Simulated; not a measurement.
# Timings for C23H18N6: PBE and PBE0

C23H18N6 (SMILES CN(C)c1ccc(-c2ccc(-c3ccc(-c4ccc(C#N)nc4)nc3)nc2)nc1) has 47 atoms, and is taken here as neutral and with spin multiplicity 3, which need not be its ground state. A run at the PBE0-D4/def2-TZVP level (1007 basis functions) finished in 22 s, on one NVIDIA H100 GPU and 2 threads of an AMD EPYC 7R13 (Zen 3).

Neighbour distances: C–N 1.17 to 1.45 Å, C–C 1.39 to 1.48 Å, C–H 1.10 to 1.11 Å. Single points, run with an electronic-structure code. Settings: def2-TZVP (1007 functions); unrestricted; no search from other starts; density fitting. Hardware for each run: one NVIDIA H100 GPU and 2 threads of an AMD EPYC 7R13 (Zen 3).
- PBE-D4 (started from an earlier run): 16 s; energy −1214.70317 hartree
- PBE0-D4: 22 s; energy −1214.73883 hartree

No cost ratio is given, since the runs differ in settings.

The PBE0-D4 run was launched with `dft run in.yaml --threads 2 --pin off --events-out ev --progress --plain --max-ram 32768MiB --backend cuda --devices 0, --max-vram 18GiB`.

Each time is the wall time of a single run on a host shared with other jobs, which makes it rough. Other jobs may have used the GPU too. The times of the program are those of a development build of December 2026. The results hold for the settings shown, and need not be converged.
